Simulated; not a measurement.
How long does r²SCAN take for C2H8NSb?

C2H8NSb (SMILES CC[NH2+][SbH-]) has 12 atoms, and is taken here as neutral and with spin multiplicity 1. A run at the r²SCAN-D4/def2-SVP level (108 basis functions) finished in 4.2 s, on 2 threads of an Intel Xeon Platinum 8259CL (Cascade Lake).

Neighbour distances include: Sb–N 2.45 Å, C–N 1.45 Å, C–C 1.52 Å, Sb–H 1.77 Å. Single points, computed with an electronic-structure code. Hardware for each run: 2 threads of an Intel Xeon Platinum 8259CL (Cascade Lake).

Method     Basis                     Energy (hartree)  Wall time  Notes
r²SCAN-D4  def2-SVP (108 functions)  −375.89324        4.2 s      no search from other starts; core potential
HF         STO-3G (50 functions)     −6384.50669       1.4 s

No ratio is drawn from the two times, since the runs differ in settings.

The r²SCAN-D4/def2-SVP run was launched with:
    dft run input.yaml --threads 2 --pin off --max-ram 4350MiB --events-out events.jsonl --progress --plain --runs-dir runs

Times are wall-clock times, each measured once on a host shared with other jobs, which makes it rough. The program was a development build of December 2026, and later builds may differ in speed. Unless noted, its times include a search for a lower state from other starts. Results belong to these settings; their convergence is not shown here.
